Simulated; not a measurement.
# What PBE and HSE06 cost for C4CuN4

C4CuN4 has 9 atoms, and is taken here with a charge of −1 and with spin multiplicity 3, which need not be its ground state. A run at the HSE06-D4/def2-TZVPD level (344 basis functions) took 14 s, on 4 threads of an Intel Xeon 6975P-C (Granite Rapids), building on an earlier run. Every run below took under a minute.

Neighbour distances: Cu–C 1.93 to 1.95 Å, C–N 1.17 Å. Single points, run with an electronic-structure code. Settings: unrestricted; no search from other starts. Hardware for each run: 4 threads of an Intel Xeon 6975P-C (Granite Rapids).
- BLYP-D4 (def2-TZVPD, 344 functions; started from an earlier run): 6.0 s; energy −2012.13197 hartree
- PBE-D4 (def2-TZVPD, 344 functions; started from an earlier run): 5.5 s; energy −2011.41088 hartree
- r²SCAN-D4 (def2-TZVPD, 344 functions; started from an earlier run): 12 s; energy −2011.86022 hartree
- HF (STO-3G, 58 functions): 1.6 s; energy −1985.12772 hartree
- HSE06-D4 (def2-TZVPD, 344 functions; started from an earlier run): 14 s; energy −2011.34023 hartree
- PBE0-D4 (def2-TZVPD, 344 functions; started from an earlier run): 17 s; energy −2011.36186 hartree

No ratio to PBE-D4/def2-TZVPD is drawn for r²SCAN-D4/def2-TZVPD, HSE06-D4/def2-TZVPD or PBE0-D4/def2-TZVPD, because of a start from an earlier run. ⟨S²⟩ of the unrestricted determinant reaches 2.59, against 2.00 for a pure spin state.

The HSE06-D4/def2-TZVPD run was launched with `dft run in.yaml --threads 4 --pin off --events-out ev --progress --plain --max-ram 4787MiB`.

Each time is the wall time of a single run on a shared host, where other jobs can slow it. The times of the program are those of a development build of December 2026. Results belong to these settings; their convergence is not shown here.
